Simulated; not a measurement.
# The cost of calculations on Li3Si2

Li3Si2 has 5 atoms, and is taken here with a charge of +1 and with spin multiplicity 3, which need not be its ground state. A run at the PBE0-D4/def2-TZVP level (116 basis functions) finished in 2.2 s, on 4 threads of an Arm Neoverse V1.

Neighbour distances: Si–Si 2.26 Å, Li–Si 2.44 to 2.53 Å, Li–Li 3.06 Å. Single points, run with an electronic-structure code. Settings: def2-TZVP (116 functions); unrestricted; no search from other starts. Each run used 4 threads of an Arm Neoverse V1.
- PBE-D4 (started from an earlier run): 1.6 s; energy −600.98521 hartree
- r²SCAN-D4 (started from an earlier run): 4.1 s; energy −601.27459 hartree
- PBE0-D4: 2.2 s; energy −601.04432 hartree

No ratio to PBE-D4 is drawn for r²SCAN-D4 or PBE0-D4, because of different settings or a start from an earlier run.

The PBE0-D4 run was launched with `dft run in.yaml --threads 4 --pin off --events-out ev --progress --plain --max-ram 3916MiB`.

Times are wall-clock times, each measured once on a shared host, where other jobs can slow it. The program was a development build of December 2026, and later builds may differ in speed. Results belong to these settings; their convergence is not shown here.
